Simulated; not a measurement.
# How long does PBE0 take for C3H6As2O3Ru?

C3H6As2O3Ru has 15 atoms, and is taken here with a charge of +1 and with spin multiplicity 2. A run at the PBE0-D4/def2-TZVP level (358 basis functions) needed 19 s, on one NVIDIA H100 GPU and 2 threads of an AMD EPYC 7R13 (Zen 3). Every run below took under a minute.

Neighbour distances: Ru–As 2.41 Å, Ru–C 1.91 Å, C–O 1.15 Å, As–H 1.51 Å. Single points, run with an electronic-structure code. Settings: unrestricted; no search from other starts; core potential.
- PBE-D4 (def2-TZVP, 358 functions; started from an earlier run): 11 s on one NVIDIA H100 GPU and 2 threads of an AMD EPYC 7R13 (Zen 3); energy −4909.24670 hartree
- r²SCAN-D4 (def2-TZVP, 358 functions; started from an earlier run): 14 s on one NVIDIA H100 GPU and 2 threads of an AMD EPYC 7R13 (Zen 3); energy −4910.09775 hartree
- PBE0-D4 (def2-SVP, 209 functions): 38 s on 4 threads of an Arm Neoverse V2; energy −4908.32878 hartree
- PBE0-D4 (def2-TZVP, 358 functions): 19 s on one NVIDIA H100 GPU and 2 threads of an AMD EPYC 7R13 (Zen 3); energy −4909.30305 hartree

No ratio to PBE-D4/def2-TZVP is drawn for r²SCAN-D4/def2-TZVP, PBE0-D4/def2-SVP or PBE0-D4/def2-TZVP, because of different hardware or settings or a start from an earlier run.

The PBE0-D4/def2-TZVP run was launched with `dft run in.yaml --threads 2 --pin off --events-out ev --progress --plain --max-ram 32768MiB --backend cuda --devices 0, --max-vram 18GiB`.

Times are wall-clock times, each measured once on a shared host, where other jobs can slow it. Other jobs may have used the GPU too. The program was a development build of December 2026, and later builds may differ in speed. Results belong to these settings; their convergence is not shown here.
